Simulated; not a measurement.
# How long does HSE06 take for MgBeS2?

The system is a crystal of composition MgBeS2. A run at the HSE06 level (4 atoms, 4×4×4 k mesh) finished in 17 s, on 4 threads of an Intel Xeon Platinum 8375C (Ice Lake).

Cell: 4 atoms, space group P-4m2, edges of 3.669, 3.669 and 5.434 Å, angles of 90°, 18.29 Å³ per atom. Single points, computed with an electronic-structure code. Settings: no spin polarisation.

| Method | Basis | k mesh | Gap (eV) | Pressure (GPa) | Largest force (eV/Å) | Wall time | Hardware | Notes |
| --- | --- | --- | --- | --- | --- | --- | --- | --- |
| PBE | PAW, 420 eV | 6×6×4 | 3.26 | 0.8 | 0.112 | 1.5 s | 4 threads, Arm Neoverse V1 | also forces, stress and fields on a grid |
| r²SCAN | PAW, 500 eV | 6×6×4 | 3.73 | – | – | 19 s | 4 threads, Intel Xeon Platinum 8375C (Ice Lake) | also optical spectra |
| HSE06 | PAW, 420 eV | 4×4×4 | 4.25 | −0.3 | 0.074 | 17 s | 4 threads, Intel Xeon Platinum 8375C (Ice Lake) | also forces, stress and bands on a path |

No ratio to PBE is drawn for r²SCAN or HSE06, since the runs differ in hardware and settings.

The HSE06 run was launched with `dft run input.yaml --threads 4 --pin off --max-ram 3686MiB --backend cpu --events-out ev --progress --plain --runs-dir out`.

Each time is the wall time of a single run on a host shared with other jobs, which makes it rough. The times of the program are those of a development build of December 2026. Gaps are read on the k mesh, which can miss the band edges. Results belong to these settings; their convergence is not shown here.
